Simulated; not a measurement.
# Timings for MgBOCl: HF and r²SCAN

MgBOCl has 4 atoms, and is taken here as neutral and with spin multiplicity 1. A run at the r²SCAN-D4/def2-SVP level (64 basis functions) needed 1.2 s, on 2 threads of an Arm Neoverse V1. Every run below took under ten seconds.

Neighbour distances: Mg–Cl 2.75 Å, B–Cl 1.75 Å, Mg–B 2.08 Å, B–O 1.22 Å. Single points, computed with an electronic-structure code. Each run used 2 threads of an Arm Neoverse V1.

| Method | Basis | Energy (hartree) | Wall time | Notes |
| --- | --- | --- | --- | --- |
| r²SCAN-D4 | def2-SVP (64 functions) | −759.98788 | 1.2 s | no search from other starts |
| HF | STO-3G (28 functions) | −749.90857 | 0.10 s |  |

No ratio is drawn from the two times, since the runs differ in settings.

The r²SCAN-D4/def2-SVP run was launched with `dft run input.yaml --threads 2 --pin off --max-ram 4350MiB --events-out events.jsonl --progress --plain --runs-dir runs`.

Times are wall-clock times, each measured once on a shared host, where other jobs can slow it. The program was a development build of December 2026, and later builds may differ in speed. Unless noted, its times include a search for a lower state from other starts. The results hold for the settings shown, and need not be converged.
